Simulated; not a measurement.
# What LDA and CCSD(T) cost for Si2N2H7SF

Si2N2H7SF (SMILES N[SiH2]S[SiH](N)F) has 13 atoms, and is taken here as neutral and with spin multiplicity 1. A run at the CCSD(T)/def2-TZVPP level (317 basis functions) took 7.0 s, on one NVIDIA H100 GPU and 2 threads of an AMD EPYC 7R13 (Zen 3).

Neighbour distances include: Si–S 2.11 to 2.16 Å, Si–F 1.61 Å, Si–N 1.69 to 1.71 Å, Si–H 1.48 Å. Single points, run with an electronic-structure code. Hardware for each run: one NVIDIA H100 GPU and 2 threads of an AMD EPYC 7R13 (Zen 3).

| Method | Basis | Energy (hartree) | Correlation energy (hartree) | HOMO–LUMO gap (eV) | Dipole (D) | Wall time | Notes |
| --- | --- | --- | --- | --- | --- | --- | --- |
| LDA | def2-TZVPP (317 functions) | −1185.81003 | – | 5.48 | – | 2.0 s |  |
| revPBE-D4 | def2-TZVPP (317 functions) | −1190.82159 | – | 5.63 | – | 1.9 s |  |
| B97M-V | def2-TZVPP (317 functions) | −1190.76036 | – | 6.20 | – | 2.9 s |  |
| r²SCAN-D4 | def2-TZVPP (317 functions) | −1190.88685 | – | 6.34 | 1.41 | 2.6 s | also forces |
| HSE06-D4 | def2-TZVPP (317 functions) | −1190.43463 | – | 6.90 | – | 2.0 s |  |
| PBE0-D4 | def2-TZVPP (317 functions) | −1190.46569 | – | 7.67 | – | 2.0 s |  |
| ωB97X-V | def2-TZVPP (317 functions) | −1190.84358 | – | 11.97 | – | 2.9 s |  |
| B2PLYP | def2-TZVPP (317 functions) | −1190.55676 | – | – | – | 3.2 s | 18 frozen orbitals |
| MP2 | def2-QZVPP (591 functions) | −1189.37450 | −1.18713 | – | – | 4.5 s | 18 frozen orbitals |
| RPA@PBE | def2-TZVPP (317 functions) | −1189.85669 | −1.78977 | – | – | 4.5 s | 18 frozen orbitals |
| CCSD(T) | def2-TZVPP (317 functions) | −1189.33764 | −1.19067 | – | – | 7.0 s | 18 frozen orbitals |

No ratio to LDA/def2-TZVPP is drawn for the higher levels, because of different settings or a GPU on a shared host.

The CCSD(T)/def2-TZVPP run was launched with `dft run in.yaml --threads 2 --pin off --events-out ev --progress --plain --max-ram 20480MiB --backend cuda --devices 0, --max-vram 18GiB`.

Each time is the wall time of a single run on a host shared with other jobs, which makes it rough. Other jobs may have used the GPU too. The program was a development build of December 2026, and later builds may differ in speed. Unless noted, its times include a search for a lower state from other starts. The results hold for the settings shown, and need not be converged.
